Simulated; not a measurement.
# Hf27SiH2O54Cl2: results and run times by method

The system is a slab of composition Hf27SiH2O54Cl2. A run at the HSE06-D3(BJ) level (86 atoms, 1×1×1 k mesh) took 26 s, on one NVIDIA H100 GPU and 4 threads of an AMD EPYC 7R13 (Zen 3).

Cell: 86 atoms, edges of 10.776, 10.776 and 22.832 Å, angles of 90°, 90° and 60°. Single points, run with an electronic-structure code. Settings: a 1×1×1 k mesh; no spin polarisation. Hardware for each run: one NVIDIA H100 GPU and 4 threads of an AMD EPYC 7R13 (Zen 3).

| Method | Basis | Gap (eV) | Largest force (eV/Å) | Wall time | Notes |
| --- | --- | --- | --- | --- | --- |
| PBE | PAW, 420 eV | 3.97 | 0.641 | 3.1 s | also forces |
| r²SCAN | PAW, 500 eV | 4.44 | 0.791 | 5.7 s | also forces |
| HSE06-D3(BJ) | PAW, 420 eV | 5.50 | – | 26 s |  |

No ratio to PBE is drawn for r²SCAN or HSE06-D3(BJ), since the runs differ in settings. From PBE to HSE06-D3(BJ) the gap goes from 3.97 to 5.50 eV. The forces show that the atoms are well away from equilibrium.

Each time is the wall time of a single run on a host shared with other jobs, which makes it rough. Other jobs may have used the GPU too. The times of the program are those of a development build of December 2026. Gaps lie between the cell's highest filled and lowest empty level on the k mesh. The results hold for the settings shown, and need not be converged.
